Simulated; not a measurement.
# What PBE and CCSD(T) cost for C2H9BO2Si

C2H9BO2Si (SMILES COB(C)O[SiH3]) has 15 atoms, and is taken here as neutral and with spin multiplicity 1. A run at the CCSD(T)/def2-TZVPP level (323 basis functions) needed 21 s, on one NVIDIA H100 GPU and 2 threads of an AMD EPYC 7R13 (Zen 3). Every run below took under a minute.

Neighbour distances include: Si–O 1.64 Å, C–O 1.41 Å, B–O 1.36 to 1.37 Å, B–C 1.57 Å. Single points, run with an electronic-structure code. Each run used one NVIDIA H100 GPU and 2 threads of an AMD EPYC 7R13 (Zen 3).

| Method | Basis | Energy (hartree) | Correlation energy (hartree) | HOMO–LUMO gap (eV) | Dipole (D) | Wall time | Notes |
| --- | --- | --- | --- | --- | --- | --- | --- |
| PBE-D4 | def2-TZVPP (323 functions) | −546.20489 | – | 6.37 | 0.65 | 15 s | also forces |
| r²SCAN-D4 | def2-TZVPP (323 functions) | −546.50688 | – | 7.14 | 0.63 | 17 s | also forces |
| PBE0-D4 | def2-TZVPP (323 functions) | −546.25889 | – | 8.70 | – | 17 s |  |
| ωB97M-V | def2-TZVPP (323 functions) | −546.54321 | – | 12.61 | 0.68 | 21 s | also forces |
| ωB97X-V | def2-TZVPP (323 functions) | −546.54999 | – | 13.08 | – | 18 s |  |
| B2PLYP | def2-TZVPP (323 functions) | −546.35414 | – | – | – | 20 s | 10 frozen orbitals |
| MP2 | def2-QZVPP (625 functions) | −545.73096 | −1.11855 | – | – | 22 s | 10 frozen orbitals |
| CCSD(T) | def2-TZVPP (323 functions) | −545.72705 | −1.13651 | – | – | 21 s | 10 frozen orbitals |

No ratio to PBE-D4/def2-TZVPP is drawn for the higher levels, because of different settings or a GPU on a shared host. A busy host probably lengthened these runs.

The CCSD(T)/def2-TZVPP run was launched with `dft run in.yaml --threads 2 --pin off --events-out ev --progress --plain --max-ram 32768MiB --backend cuda --devices 0, --max-vram 18GiB`.

Times are wall-clock times, each measured once on a host shared with other jobs, which makes it rough. Other jobs may have used the GPU too. The program was a development build of December 2026, and later builds may differ in speed. Unless noted, its times include a search for a lower state from other starts. Results belong to these settings; their convergence is not shown here.
